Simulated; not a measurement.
# How long does r²SCAN take for CH5InO3?

CH5InO3 has 10 atoms, and is taken here as neutral and with spin multiplicity 1. A run at the r²SCAN-D4/def2-SVP level (107 basis functions) finished in 1.9 s, on 2 threads of an Arm Neoverse V2. Every run below took under ten seconds.

Neighbour distances include: In–O 2.07 to 2.37 Å, In–C 2.63 Å, C–O 1.32 to 1.46 Å, In–H 1.68 to 1.70 Å. Single points, run with an electronic-structure code. Each run used 2 threads of an Arm Neoverse V2.
- r²SCAN-D4 (def2-SVP, 107 functions; no search from other starts; core potential): 1.9 s; energy −456.64807 hartree, HOMO–LUMO gap 5.06 eV
- HF (STO-3G, 52 functions): 0.38 s; energy −5944.74708 hartree

No ratio is drawn from the two times, since the runs differ in settings.

The r²SCAN-D4/def2-SVP run was launched with `dft run input.yaml --threads 2 --pin off --max-ram 5220MiB --events-out events.jsonl --progress --plain --runs-dir runs`.

Times are wall-clock times, each measured once on a shared host, where other jobs can slow it. The program was a development build of December 2026, and later builds may differ in speed. Unless noted, its times include a search for a lower state from other starts. Results belong to these settings; their convergence is not shown here.
